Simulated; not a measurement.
# Timings for C2H5CuO2: r²SCAN, CCSD(T) and more

C2H5CuO2 (SMILES CC(=O)[OH+][CuH-]) has 10 atoms, and is taken here as neutral and with spin multiplicity 1. A run at the CCSD(T)/def2-SVP level (112 basis functions) took 13 s, on 2 threads of an Intel Xeon 6975P-C (Granite Rapids).

Neighbour distances include: Cu–O 2.02 Å, C–O 1.19 to 1.38 Å, C–C 1.50 Å, Cu–H 1.49 Å. Single points, computed with an electronic-structure code. Hardware for each run: 2 threads of an Intel Xeon 6975P-C (Granite Rapids).

| Method | Basis | Energy (hartree) | Correlation energy (hartree) | Wall time | Notes |
| --- | --- | --- | --- | --- | --- |
| MP2 | def2-TZVPP (258 functions) | −1869.08355 | −1.69246 | 4.8 s | 9 frozen orbitals |
| CCSD(T) | def2-SVP (112 functions) | −1867.96210 | −1.07396 | 13 s | 9 frozen orbitals |

No ratio is drawn from the two times, since the runs differ in settings.

Another geometry was used too. Neighbour distances include: Cu–O 1.96 Å, C–O 1.19 to 1.39 Å, C–C 1.50 Å, Cu–H 1.43 Å. Single point, computed with an electronic-structure code. Settings: def2-SVP (112 functions); no search from other starts. r²SCAN-D4 took 1.2 s on 2 threads of an Intel Xeon 6975P-C (Granite Rapids). Result: energy −1869.63647 hartree.

The CCSD(T)/def2-SVP run was launched with `dft run input.yaml --threads 2 --pin off --max-ram 4350MiB --events-out events.jsonl --progress --plain --runs-dir runs`.

Each time is the wall time of a single run on a shared host, where other jobs can slow it. The program was a development build of December 2026, and later builds may differ in speed. Unless noted, its times include a search for a lower state from other starts. Results belong to these settings; their convergence is not shown here.
